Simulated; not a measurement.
What HF and r²SCAN cost for C2BeFK

C2BeFK has 5 atoms, and is taken here as neutral and with spin multiplicity 1. A run at the r²SCAN-D4/def2-SVP level (75 basis functions) needed 7.9 s, on 1 thread of an Intel Xeon at 2.5 GHz (Skylake/Cascade Lake). Every run below took under ten seconds.

Neighbour distances include: K–C 2.45 to 2.57 Å, K–Be 3.57 Å, Be–F 1.40 Å, C–C 1.22 Å. Single points, run with an electronic-structure code. Hardware for each run: 1 thread of an Intel Xeon at 2.5 GHz (Skylake/Cascade Lake).

Method     Basis                    Energy (hartree)  Wall time  Notes
r²SCAN-D4  def2-SVP (75 functions)  −790.38409        7.9 s      no search from other starts
HF         STO-3G (33 functions)    −780.35128        2.2 s

No cost ratio is given, since the runs differ in settings. A busy host probably lengthened the runs of r²SCAN-D4/def2-SVP and HF/STO-3G.

The r²SCAN-D4/def2-SVP run was launched with:
    dft run input.yaml --threads 1 --pin off --max-ram 2610MiB --events-out events.jsonl --progress --plain --runs-dir runs

Each time is the wall time of a single run on a host shared with other jobs, which makes it rough. The program was a development build of December 2026, and later builds may differ in speed. Unless noted, its times include a search for a lower state from other starts. Results belong to these settings; their convergence is not shown here.
